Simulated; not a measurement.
Timings for C2H3BF: HF and r²SCAN

C2H3BF (SMILES FB1[CH]C1) has 7 atoms, and is taken here as neutral and with spin multiplicity 2. A run at the r²SCAN-D4/def2-SVP level (71 basis functions) needed 3.3 s, on 1 thread of an Arm Neoverse V1. Every run below took under ten seconds.

Neighbour distances: B–F 1.32 Å, C–C 1.49 Å, B–C 1.44 to 1.60 Å, C–H 1.07 to 1.09 Å. Single points, run with an electronic-structure code. Settings: unrestricted. Hardware for each run: 1 thread of an Arm Neoverse V1.

Method     Basis                    Energy (hartree)  Wall time  Notes
r²SCAN-D4  def2-SVP (71 functions)  −202.39004        3.3 s      no search from other starts
HF         STO-3G (23 functions)    −198.89343        0.14 s

No ratio is drawn from the two times, since the runs differ in settings.

The r²SCAN-D4/def2-SVP run was launched with:
    dft run input.yaml --threads 1 --pin off --max-ram 2610MiB --events-out events.jsonl --progress --plain --runs-dir runs

Times are wall-clock times, each measured once on a shared host, where other jobs can slow it. The program was a development build of December 2026, and later builds may differ in speed. Unless noted, its times include a search for a lower state from other starts. The results hold for the settings shown, and need not be converged.
